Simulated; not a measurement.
# Timings for B4N3H6F: r²SCAN, CCSD(T) and more

B4N3H6F (SMILES BN1BNBNB1F) has 14 atoms, and is taken here as neutral and with spin multiplicity 1. A run at the CCSD(T)/def2-SVP level (142 basis functions) finished in 35 s, on 2 threads of an Intel Xeon Platinum 8488C (Sapphire Rapids).

Neighbour distances: B–F 1.34 Å, B–N 1.42 to 1.46 Å, N–H 1.01 Å, B–H 1.20 to 1.21 Å. Single points, run with an electronic-structure code. Each run used 2 threads of an Intel Xeon Platinum 8488C (Sapphire Rapids).
- MP2 (def2-TZVPP, 332 functions; 8 frozen orbitals): 13 s; energy −366.75028 hartree, correlation energy −1.23351 hartree
- CCSD(T) (def2-SVP, 142 functions; 8 frozen orbitals): 35 s; energy −366.17123 hartree, correlation energy −1.07291 hartree

No ratio is drawn from the two times, since the runs differ in settings.

Another geometry was used too. Neighbour distances: B–F 1.34 Å, B–N 1.41 to 1.45 Å, N–H 1.01 Å, B–H 1.17 Å. Single point, computed with an electronic-structure code. Settings: def2-SVP (142 functions); no search from other starts. r²SCAN-D4 took 2.1 s on 2 threads of an Intel Xeon Platinum 8488C (Sapphire Rapids). Result: energy −366.96214 hartree, HOMO–LUMO gap 5.83 eV.

The CCSD(T)/def2-SVP run was launched with `dft run input.yaml --threads 2 --pin off --max-ram 5220MiB --events-out events.jsonl --progress --plain --runs-dir runs`.

Times are wall-clock times, each measured once on a host shared with other jobs, which makes it rough. The program was a development build of December 2026, and later builds may differ in speed. Unless noted, its times include a search for a lower state from other starts. The results hold for the settings shown, and need not be converged.
